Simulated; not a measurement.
# Hf4Cl3 at 2 levels of theory: results, times and hardware

The system is a crystal of composition Hf4Cl3. A run at the r²SCAN level (14 atoms, 12×12×1 k mesh) took 2.1 min, on 1 thread of an Intel Xeon at 2.7 GHz. Every run below took under five minutes.

Cell: 14 atoms, space group P-3m1, edges of 3.356, 3.356 and 35.048 Å, angles of 90°, 90° and 120°, 24.42 Å³ per atom. Single points with forces and stress, computed with an electronic-structure code. Settings: no spin polarisation. Each run used 1 thread of an Intel Xeon at 2.7 GHz.

| Method | Basis | k mesh | Gap (eV) | Pressure (GPa) | Largest force (eV/Å) | Wall time |
| --- | --- | --- | --- | --- | --- | --- |
| PBE | PAW, 420 eV | 6×6×1 | none | 0.0 | 0.069 | 29 s |
| r²SCAN | PAW, 500 eV | 12×12×1 | none | −1.2 | 0.131 | 2.1 min |

No cost ratio is given, since the runs differ in settings.

The r²SCAN run was launched with `dft run input.yaml --threads 1 --pin off --max-ram 2560MiB --backend cpu --events-out ev --progress --plain --runs-dir out`.

Each time is the wall time of a single run on a shared host, where other jobs can slow it. The times of the program are those of a development build of December 2026. Results belong to these settings; their convergence is not shown here.
